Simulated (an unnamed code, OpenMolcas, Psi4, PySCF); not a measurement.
Timings for BF4: PBE, CCSD(T) and more

BF4 (SMILES F[B-](F)(F)F) has 5 atoms, and is taken here with a charge of −1 and with spin multiplicity 1. A run at the CCSD(T)/def2-TZVPPD level (197 basis functions) needed 10 s in the unnamed code, on 4 threads of an Arm Neoverse V2.

Neighbour distances: B–F 1.41 Å. Single points, computed with the unnamed code.

Method   Basis                        Energy (hartree)  Correlation energy (hartree)  HOMO–LUMO gap (eV)  Wall time  Hardware                         Notes
SVWN5    aug-cc-pVDZ (115 functions)  −421.79206        –                             6.99                2.4 s      1 thread, AMD EPYC 9R45 (Zen 5)
revPBE   aug-cc-pVDZ (115 functions)  −424.42984        –                             6.53                3.3 s      1 thread, AMD EPYC 9R45 (Zen 5)
r²SCAN   aug-cc-pVDZ (115 functions)  −424.40502        –                             7.60                5.4 s      1 thread, AMD EPYC 9R45 (Zen 5)
HF       aug-cc-pVDZ (115 functions)  −422.78268        –                             15.35               2.2 s      1 thread, AMD EPYC 9R45 (Zen 5)
B3LYP    aug-cc-pVDZ (115 functions)  −424.58952        –                             8.64                4.5 s      1 thread, AMD EPYC 9R45 (Zen 5)
HSE06    aug-cc-pVDZ (115 functions)  −424.15589        –                             8.54                4.8 s      1 thread, AMD EPYC 9R45 (Zen 5)
PBE0     aug-cc-pVDZ (115 functions)  −424.17294        –                             9.13                4.2 s      1 thread, AMD EPYC 9R45 (Zen 5)
B2PLYP   aug-cc-pVDZ (115 functions)  −424.30013        –                             –                   6.6 s      1 thread, AMD EPYC 9R45 (Zen 5)  5 frozen orbitals
MP2      aug-cc-pVDZ (115 functions)  −423.69907        −0.91640                      –                   2.7 s      1 thread, AMD EPYC 9R45 (Zen 5)  5 frozen orbitals
RPA@PBE  aug-cc-pVDZ (115 functions)  −424.05590        −1.32360                      –                   7.2 s      1 thread, AMD EPYC 9R45 (Zen 5)  5 frozen orbitals
CCSD(T)  aug-cc-pVDZ (115 functions)  −423.72663        −0.94395                      –                   29 s       1 thread, AMD EPYC 9R45 (Zen 5)  5 frozen orbitals
CCSD(T)  def2-TZVPPD (197 functions)  −424.08709        −1.15575                      –                   10 s       4 threads, Arm Neoverse V2       5 frozen orbitals

With matching settings and hardware, B2PLYP/aug-cc-pVDZ took about 2.7 times as long as SVWN5/aug-cc-pVDZ, MP2/aug-cc-pVDZ about 1.1 times and RPA@PBE/aug-cc-pVDZ about 3.0 times. No ratio to SVWN5/aug-cc-pVDZ is drawn for CCSD(T)/aug-cc-pVDZ or CCSD(T)/def2-TZVPPD, since the runs differ in hardware or settings. MP2/aug-cc-pVDZ gives 97 % of the correlation energy of CCSD(T)/aug-cc-pVDZ.

The geometry is the same as above. Single points, computed with Psi4 1.11. Settings: aug-cc-pVDZ (115 functions).

Method      Energy (hartree)  Correlation energy (hartree)  HOMO–LUMO gap (eV)  Hardware                                             Notes
revPBE      −424.42984        –                             6.53                1 thread, Intel Xeon Platinum 8259CL (Cascade Lake)  also forces
M06-L       −424.52246        –                             7.09                1 thread, Intel Xeon Platinum 8259CL (Cascade Lake)  also forces
HF          −422.78268        –                             15.35               1 thread, Intel Xeon 6975P-C (Granite Rapids)        also forces
B3LYP       −424.58952        –                             8.64                1 thread, Intel Xeon Platinum 8259CL (Cascade Lake)  also forces
DSD-PBEP86  −423.93579        –                             –                   1 thread, AMD EPYC 7B13 (Zen 3)                      5 frozen orbitals; density fitting for correlation
MP2         −423.69907        −0.91640                      –                   1 thread, Intel Xeon 6975P-C (Granite Rapids)        5 frozen orbitals
MP3         −423.69346        −0.91078                      –                   1 thread, AMD EPYC 7B13 (Zen 3)                      5 frozen orbitals
CCSD        −423.70513        −0.92245                      –                   1 thread, Intel Xeon Platinum 8375C (Ice Lake)       5 frozen orbitals

MP2 gives 99 % of the correlation energy of CCSD.

Another geometry was used too. Neighbour distances: B–F 1.40 Å. NMR calculations, computed with PySCF 2.14.0 (with in-house routines). Settings: pcSseg-2 (180 functions); density fitting. Hardware for each run: 1 thread of an Arm Neoverse V1.

Method  HOMO–LUMO gap (eV)
PBE     8.90
B3LYP   11.12

Neighbour distances: B–F 1.41 Å. Single points, computed with OpenMolcas 26.06. Settings: aug-cc-pVDZ (115 functions). Each run used 1 thread of an Arm Neoverse V2.

Method   Energy (hartree)  Correlation energy (hartree)  HOMO–LUMO gap (eV)  Notes
PBE      −424.16733        –                             6.69                also forces
r²SCAN   −424.40503        –                             7.60                also forces
HF       −422.78268        –                             15.35               also forces
PBE0     −424.17294        –                             9.13                also forces
B2PLYP   −424.30013        –                             –                   5 frozen orbitals
MP2      −423.69907        −0.91640                      –                   5 frozen orbitals
CCSD(T)  −423.72663        −0.94395                      –                   5 frozen orbitals; Cholesky decomposition

The CCSD(T)/def2-TZVPPD run was launched with:
    dft run in.yaml --threads 4 --pin off --events-out ev --progress --plain --max-ram 9574MiB

Times are wall-clock times, each measured once on a shared host, where other jobs can slow it. The times of the unnamed code are those of a development build of December 2026. Unless noted, its times include a search for a lower state from other starts. The results hold for the settings shown, and need not be converged.
